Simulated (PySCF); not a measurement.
How long does PBE0 take for C4H7NO2?

C4H7NO2 (SMILES C=C(CO)NC=O) has 14 atoms, and is taken here as neutral and with spin multiplicity 1. A run at the PBE0/def2-SVP level (133 basis functions) needed 8.7 s in PySCF, on 1 thread of an Intel Xeon Platinum 8488C (Sapphire Rapids). Every run below took under a minute.

Neighbour distances include: C–O 1.20 to 1.42 Å, C–N 1.35 to 1.40 Å, C–C 1.33 to 1.52 Å, O–H 0.96 Å. Single point, run with PySCF 2.14.0 (with in-house routines). Settings: def2-SVP (133 functions); density fitting; continuum solvent, water. PBE0 took 8.7 s on 1 thread of an Intel Xeon Platinum 8488C (Sapphire Rapids). Result: energy −361.15963 hartree, HOMO–LUMO gap 6.36 eV, dipole 6.30 D.

The geometry is the same as above. NMR calculation, computed with PySCF 2.14.0 (with in-house routines). Settings: pcSseg-1 (154 functions); density fitting; continuum solvent, water. KT3 took 19 s on 1 thread of an Intel Xeon Platinum 8488C (Sapphire Rapids). Result: mean C shielding 74.6 ppm, mean H shielding 26.25 ppm, HOMO–LUMO gap 4.27 eV.

Times are wall-clock times, each measured once on a shared host, where other jobs can slow it. The results hold for the settings shown, and need not be converged.
